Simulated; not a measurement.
# LiAlO2: results and run times by method

LiAlO2 has 4 atoms, and is taken here as neutral and with spin multiplicity 3, which need not be its ground state. A run at the CCSD(T)/def2-TZVPP level (123 basis functions) finished in 50 s, on 2 threads of an Arm Neoverse N1, building on an earlier run. Every run below took under a minute.

Neighbour distances: Al–O 1.67 to 1.76 Å, Li–O 1.64 Å. Single points, computed with an electronic-structure code. Settings: unrestricted; started from an earlier run. Each one ran with 2 threads of an Arm Neoverse N1.

| Method | Basis | Energy (hartree) | Correlation energy (hartree) | Wall time | Notes |
| --- | --- | --- | --- | --- | --- |
| BLYP-D4 | def2-TZVP (113 functions) | −400.49885 | – | 3.8 s | no search from other starts |
| PBE-D4 | def2-TZVP (113 functions) | −400.18461 | – | 3.4 s | no search from other starts |
| B97M-V | def2-TZVP (113 functions) | −400.41115 | – | 28 s | no search from other starts |
| r²SCAN-D4 | def2-TZVP (113 functions) | −400.39686 | – | 13 s | no search from other starts |
| HF | def2-TZVP (113 functions) | −399.23185 | – | 2.1 s | no search from other starts |
| BHLYP-D4 | def2-TZVP (113 functions) | −400.43350 | – | 7.0 s | no search from other starts |
| PBE0-D4 | def2-TZVP (113 functions) | −400.20084 | – | 12 s |  |
| MP2 | def2-TZVP (113 functions) | −399.75074 | −0.51889 | 1.7 s | 7 frozen orbitals; no search from other starts |
| RPA@PBE | def2-TZVP (113 functions) | −400.03441 | −0.87646 | 4.6 s | 7 frozen orbitals; no search from other starts |
| CCSD(T) | def2-TZVPP (123 functions) | −399.78631 | −0.55362 | 50 s | 7 frozen orbitals; no search from other starts |

No ratio to PBE-D4/def2-TZVP is drawn for the higher levels, because of different settings or a start from an earlier run.

The CCSD(T)/def2-TZVPP run was launched with `dft run in.yaml --threads 2 --pin off --events-out ev --progress --plain --max-ram 4352MiB`.

Each time is the wall time of a single run on a host shared with other jobs, which makes it rough. The program was a development build of December 2026, and later builds may differ in speed. Unless noted, its times include a search for a lower state from other starts. Results belong to these settings; their convergence is not shown here.
